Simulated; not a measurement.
# The cost of calculations on C3H4Al

C3H4Al has 8 atoms, and is taken here with a charge of +1 and with spin multiplicity 3, which need not be its ground state. A run at the PBE0/def2-TZVPD level (190 basis functions) took 29 s, on 2 threads of an Intel Xeon at 2.5 GHz (Skylake/Cascade Lake). Every run below took under a minute.

Neighbour distances: Al–C 2.29 Å, C–C 1.25 to 1.44 Å, C–H 1.10 to 1.11 Å. Single point, run with an electronic-structure code. Settings: def2-TZVPD (190 functions); unrestricted. PBE0 took 29 s on 2 threads of an Intel Xeon at 2.5 GHz (Skylake/Cascade Lake). Result: energy −358.50798 hartree.

Another geometry was used too. Neighbour distances: Al–C 2.13 Å, C–C 1.24 to 1.41 Å, C–H 1.08 to 1.09 Å. Single point, computed with an electronic-structure code. Settings: def2-SVP (80 functions); unrestricted; no search from other starts. r²SCAN-D4 took 3.9 s on 2 threads of an Intel Xeon at 2.5 GHz (Skylake/Cascade Lake). Result: energy −358.46242 hartree.

The PBE0/def2-TZVPD run was launched with `dft run input.yaml --threads 2 --pin off --max-ram 4350MiB --events-out events.jsonl --progress --plain --runs-dir runs`.

Times are wall-clock times, each measured once on a host shared with other jobs, which makes it rough. The program was a development build of December 2026, and later builds may differ in speed. Unless noted, its times include a search for a lower state from other starts. The results hold for the settings shown, and need not be converged.
